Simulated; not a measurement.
# The cost of calculations on MnBr2

MnBr2 has 3 atoms, and is taken here with a charge of −1 and with spin multiplicity 3, which need not be its ground state. A run at the PBE0-D4/def2-TZVPD level (162 basis functions) took 89 s, on 4 threads of an Arm Neoverse V2.

Neighbour distances: Mn–Br 2.29 Å. Single points, run with an electronic-structure code. Settings: def2-TZVPD (162 functions); unrestricted; no search from other starts. Each one ran with 4 threads of an Arm Neoverse V2.

| Method | Energy (hartree) | Wall time | Notes |
| --- | --- | --- | --- |
| PBE-D4 | −6298.46632 | 16 s | started from an earlier run |
| r²SCAN-D4 | −6299.42159 | 47 s | started from an earlier run |
| PBE0-D4 | −6298.65399 | 89 s |  |

No ratio to PBE-D4 is drawn for r²SCAN-D4 or PBE0-D4, because of different settings or a start from an earlier run. The highest filled level lies above zero in at least one run, where the extra charge is then held only by the finite basis. ⟨S²⟩ of the unrestricted determinant reaches 3.03, against 2.00 for a pure spin state.

The PBE0-D4 run was launched with `dft run in.yaml --threads 4 --pin off --events-out ev --progress --plain --max-ram 3916MiB`.

Times are wall-clock times, each measured once on a host shared with other jobs, which makes it rough. The program was a development build of December 2026, and later builds may differ in speed. The results hold for the settings shown, and need not be converged.
